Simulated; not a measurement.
# What r²SCAN and CCSD(T) cost for C6H3FO3

C6H3FO3 (SMILES O=C1C=C(F)C(=O)C=C1O) has 13 atoms, and is taken here as neutral and with spin multiplicity 1. A run at the CCSD(T)/def2-SVP level (155 basis functions) finished in 3.5 min, on 2 threads of an Intel Xeon at 2.5 GHz (Skylake/Cascade Lake).

Neighbour distances include: C–F 1.31 Å, C–O 1.22 to 1.32 Å, C–C 1.35 to 1.52 Å, O–H 0.99 Å. Single points, computed with an electronic-structure code. Hardware for each run: 2 threads of an Intel Xeon at 2.5 GHz (Skylake/Cascade Lake).

| Method | Basis | Energy (hartree) | Correlation energy (hartree) | Wall time | Notes |
| --- | --- | --- | --- | --- | --- |
| MP2 | def2-TZVPP (352 functions) | −555.01716 | −1.85004 | 64 s | 10 frozen orbitals |
| CCSD(T) | def2-SVP (155 functions) | −554.07770 | −1.57000 | 3.5 min | 10 frozen orbitals |

No cost ratio is given, since the runs differ in settings.

Another geometry was used too. Neighbour distances include: C–F 1.33 Å, C–O 1.21 to 1.33 Å, C–C 1.34 to 1.50 Å, O–H 0.98 Å. Single point, computed with an electronic-structure code. Settings: def2-SVP (155 functions); no search from other starts. r²SCAN-D4 took 8.1 s on 2 threads of an Intel Xeon at 2.5 GHz (Skylake/Cascade Lake). Result: energy −555.23491 hartree, HOMO–LUMO gap 2.32 eV.

The CCSD(T)/def2-SVP run was launched with `dft run input.yaml --threads 2 --pin off --max-ram 5220MiB --events-out events.jsonl --progress --plain --runs-dir runs`.

Each time is the wall time of a single run on a host shared with other jobs, which makes it rough. The program was a development build of December 2026, and later builds may differ in speed. Unless noted, its times include a search for a lower state from other starts. The results hold for the settings shown, and need not be converged.
